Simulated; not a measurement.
# B3Bi2: results and run times by method

B3Bi2 has 5 atoms, and is taken here with a charge of −1 and with spin multiplicity 3, which need not be its ground state. A run at the PBE0-D4/def2-SVPD level (124 basis functions) took 9.7 s, on 4 threads of an Intel Xeon at 2.5 GHz (Skylake/Cascade Lake).

Neighbour distances: Bi–Bi 2.99 Å, B–Bi 2.26 to 2.70 Å, B–B 1.57 to 1.84 Å. Single points, run with an electronic-structure code. Settings: unrestricted; core potential. Hardware for each run: 4 threads of an Intel Xeon at 2.5 GHz (Skylake/Cascade Lake).

| Method | Basis | Energy (hartree) | Wall time | Notes |
| --- | --- | --- | --- | --- |
| LDA | def2-TZVPPD | −502.43205 | 17 s |  |
| PBE-D4 | def2-TZVPPD | −503.74284 | 19 s |  |
| r²SCAN-D4 | def2-TZVPPD | −503.94617 | 33 s |  |
| B3LYP-D4 | def2-TZVPPD | −503.93634 | 24 s |  |
| PBE0-D4 | def2-SVPD (124 functions) | −503.60163 | 9.7 s |  |
| ωB97M-V | def2-TZVPPD | −503.60171 | 1.7 min |  |
| B2PLYP | def2-TZVPPD | −503.25168 | 63 s | 11 frozen orbitals |

No ratio to PBE-D4/def2-TZVPPD is drawn for the higher levels, because of different settings or searches for a lower state.

The PBE0-D4/def2-SVPD run was launched with `dft run input.yaml --threads 4 --pin off --max-ram 10240MiB --backend cpu --events-out ev --progress --plain --runs-dir out`.

Times are wall-clock times, each measured once on a shared host, where other jobs can slow it. The times of the program are those of a development build of December 2026. Unless noted, its times include a search for a lower state from other starts. The results hold for the settings shown, and need not be converged.
